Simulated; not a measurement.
# La8Ga3Al5O24: results and run times by method

The system is a periodic cell of composition La8Ga3Al5O24. A run at the HSE06 level (40 atoms, 1×1×1 k mesh) needed 19 s, on one NVIDIA H100 GPU and 2 threads of an AMD EPYC 7R13 (Zen 3). Every run below took under a minute.

Cell: 40 atoms, space group P-1, edges of 7.639 Å, angles of 90°, 11.15 Å³ per atom. Single point with forces, populations and analysis of states, computed with an electronic-structure code. Settings: plane waves to 420 eV with PAW; a 1×1×1 k mesh; no spin polarisation. HSE06 took 19 s on one NVIDIA H100 GPU and 2 threads of an AMD EPYC 7R13 (Zen 3). Result: gap 5.54 eV, largest force 0.144 eV/Å.

Starting cell: 40 atoms, edges of 7.614 Å, angles of 90°, 11.04 Å³ per atom. Relaxation of the atoms and part of the cell, run with an electronic-structure code. Further output: populations. Settings: plane waves to 420 eV with PAW; a 1×1×1 shifted k mesh; no spin polarisation; symmetry off. PBEsol took 26 s on one NVIDIA H100 GPU and 2 threads of an AMD EPYC 7R13 (Zen 3). Result: relaxed volume 11.15 Å³/atom, gap 4.55 eV.

The HSE06 run was launched with `dft run in.yaml --threads 2 --pin off --max-ram 19000MiB --runs-dir r --events-out ev --progress --plain --backend cuda --devices 0, --max-vram 18GiB`.

Times are wall-clock times, each measured once on a shared host, where other jobs can slow it. Other jobs may have used the GPU too. The times of the program are those of a development build of December 2026. Gaps are read on the k mesh, which can miss the band edges. The 1×1×1 mesh is coarse, and a denser one would cost more. Results belong to these settings; their convergence is not shown here.
